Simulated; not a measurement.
# Timings for C2H3AlSn: HF and r²SCAN

C2H3AlSn (SMILES [CH][C]1=[SnH][AlH]1) has 7 atoms, and is taken here as neutral and with spin multiplicity 1. A run at the r²SCAN-D4/def2-SVP level (87 basis functions) needed 2.8 s, on 1 thread of an Intel Xeon Platinum 8259CL (Cascade Lake). Every run below took under ten seconds.

Neighbour distances include: Al–Sn 2.52 Å, Sn–C 2.36 Å, Al–C 2.17 Å, C–C 1.22 Å. Single points, run with an electronic-structure code. Each run used 1 thread of an Intel Xeon Platinum 8259CL (Cascade Lake).

| Method | Basis | Energy (hartree) | Wall time | Notes |
| --- | --- | --- | --- | --- |
| r²SCAN-D4 | def2-SVP (87 functions) | −534.50978 | 2.8 s | no search from other starts; core potential |
| HF | STO-3G (49 functions) | −6278.70075 | 0.95 s |  |

No ratio is drawn from the two times, since the runs differ in settings.

The r²SCAN-D4/def2-SVP run was launched with `dft run input.yaml --threads 1 --pin off --max-ram 2610MiB --events-out events.jsonl --progress --plain --runs-dir runs`.

Times are wall-clock times, each measured once on a shared host, where other jobs can slow it. The program was a development build of December 2026, and later builds may differ in speed. Unless noted, its times include a search for a lower state from other starts. Results belong to these settings; their convergence is not shown here.
